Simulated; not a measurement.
How long does MP2 take for Ga5?

Ga5 has 5 atoms, and is taken here with a charge of −1 and with spin multiplicity 5, which need not be its ground state. A run at the MP2/def2-TZVPD level (270 basis functions) took 69 s, on 4 threads of an Arm Neoverse N1, building on an earlier run.

Neighbour distances: Ga–Ga 2.51 to 2.62 Å. Single points, run with an electronic-structure code. Settings: unrestricted; no search from other starts. Each run used 4 threads of an Arm Neoverse N1.

Method      Basis                       Energy (hartree)  Correlation energy (hartree)  Wall time  Notes
PBE-D4      def2-TZVPD (270 functions)  −9622.93124       –                             22 s       started from an earlier run
revPBE-D4   def2-TZVPD (270 functions)  −9623.68241       –                             22 s       started from an earlier run
r²SCAN-D4   def2-TZVPD (270 functions)  −9624.30979       –                             64 s       started from an earlier run
HF          6-31G (135 functions)       −9614.61915       –                             15 s
B3LYP-D4    6-31G (135 functions)       −9622.86571       –                             16 s
PBE0-D4     def2-TZVPD (270 functions)  −9623.10024       –                             79 s       started from an earlier run
r²SCANh-D4  def2-TZVPD (270 functions)  −9624.25244       –                             2.0 min    started from an earlier run
MP2         def2-TZVPD (270 functions)  −9617.36955       −1.10438                      69 s       45 frozen orbitals; started from an earlier run

At the same numerical settings on the same kind of machine, B3LYP-D4/6-31G took about as long as HF/6-31G. No ratio to HF/6-31G is drawn for PBE0-D4/def2-TZVPD, r²SCANh-D4/def2-TZVPD or MP2/def2-TZVPD, since the runs differ in settings. The highest filled level lies above zero in at least one run, where the extra charge is then held only by the finite basis. ⟨S²⟩ of the unrestricted determinant reaches 6.29, against 6.00 for a pure spin state.

The MP2/def2-TZVPD run was launched with:
    dft run in.yaml --threads 4 --pin off --events-out ev --progress --plain --max-ram 4787MiB

Each time is the wall time of a single run on a shared host, where other jobs can slow it. The times of the program are those of a development build of December 2026. Results belong to these settings; their convergence is not shown here.
